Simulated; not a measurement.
How long does r²SCAN take for TiAlF5?

The system is a crystal of composition TiAlF5. A run at the r²SCAN level (7 atoms, 10×10×6 k mesh) took 3.5 min, on 1 thread of an Arm Neoverse V2. Every run below took under five minutes.

Cell: 7 atoms, space group P4/mmm, edges of 3.349, 3.349 and 6.189 Å, angles of 90°, 9.92 Å³ per atom. Single points with forces, stress and populations, computed with an electronic-structure code. Settings: a 10×10×6 k mesh; spin-polarised. Hardware for each run: 1 thread of an Arm Neoverse V2.

Method  Basis        Gap (eV)  Pressure (GPa)  Largest force (eV/Å)  Net moment (μB)  Wall time  Notes
PBE     PAW, 420 eV  none      0.0             0.000                 2.00             2.6 min    also bands on a path, DOS, Bader charges and fields on a grid
r²SCAN  PAW, 500 eV  0.97      −5.9            0.118                 2.00             3.5 min

No cost ratio is given, since the runs differ in settings.

The r²SCAN run was launched with:
    dft run input.yaml --threads 1 --pin off --max-ram 2560MiB --backend cpu --events-out ev --progress --plain --runs-dir out

Each time is the wall time of a single run on a shared host, where other jobs can slow it. The program was a development build of December 2026, and later builds may differ in speed. With spin, its times can include a search for a lower state. Gaps are read on the k mesh, which can miss the band edges. Some runs may not have reached the lowest state. Results belong to these settings; their convergence is not shown here.
